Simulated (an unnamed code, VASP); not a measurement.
# CoSi at 7 levels of theory: results, times and hardware

The system is a crystal of composition CoSi. A relaxation of cell and atoms at the B3LYP level (2 atoms, 5×5×5 k mesh) finished in 75 s in the unnamed code, on 2 threads of an Arm Neoverse V1.

Starting cell: 2 atoms, space group Pm-3m, edges of 2.781 Å, angles of 90°, 10.76 Å³ per atom. Relaxations of cell and atoms, run with the unnamed code. Settings: spin-polarised.

| Method | Basis | k mesh | Relaxed volume (Å³/atom) | Gap (eV) | Net moment (μB) | Wall time | Hardware | Notes |
| --- | --- | --- | --- | --- | --- | --- | --- | --- |
| PBE | PAW, 420 eV | 10×10×10 | 10.79 | none | 0.55 | 16 s | 2 threads, Intel Xeon at 2.5 GHz (Skylake/Cascade Lake) |  |
| PBEsol | PAW, 420 eV | 10×10×10 | 10.44 | none | 0.51 | 21 s | 2 threads, Intel Xeon at 2.5 GHz (Skylake/Cascade Lake) |  |
| r²SCAN | PAW, 500 eV | 6×6×6 | 10.48 | none | 0.72 | 21 s | 1 thread, Intel Xeon Platinum 8259CL (Cascade Lake) | also populations |
| B3LYP | PAW, 420 eV | 5×5×5 | 10.99 | none | 0.87 | 75 s | 2 threads, Arm Neoverse V1 |  |
| HSE06 | PAW, 420 eV | 5×5×5 | 10.61 | none | 0.87 | 56 s | 2 threads, Arm Neoverse V1 | also fields on a grid |
| PBE0 | PAW, 420 eV | 5×5×5 | 10.59 | none | 0.87 | 59 s | 1 × NVIDIA H100 + 2 threads, AMD EPYC 7R13 (Zen 3) |  |

No ratio to PBE is drawn for the higher levels, since the runs differ in hardware and settings.

The starting cell is the same as at the start above. Relaxations of cell and atoms, run with VASP 6.6.1. Further output: populations. Settings: plane waves to 600 eV with PAW (Co, Si); spin-polarised.

| Method | k mesh | Relaxed volume (Å³/atom) | Gap (eV) | Net moment (μB) |
| --- | --- | --- | --- | --- |
| PBE | 20×20×20 | 10.79 | none | 0.60 |
| r²SCAN | 6×6×6 | 10.49 | none | 0.72 |
| HF | 5×5×5 | 16.68 | none | 1.74 |
| PBE0 | 5×5×5 | 10.58 | none | 0.87 |

The B3LYP run was launched with `dft run input.yaml --threads 2 --pin off --max-ram 5632MiB --backend cpu --events-out ev --progress --plain --runs-dir out`.

Times are wall-clock times, each measured once on a shared host, where other jobs can slow it. Other jobs may have used the GPU too. The times of the unnamed code are those of a development build of December 2026. With spin, its times can include a search for a lower state. The 5×5×5 mesh is coarse, and a denser one would cost more. Some runs may not have reached the lowest state. The results hold for the settings shown, and need not be converged.
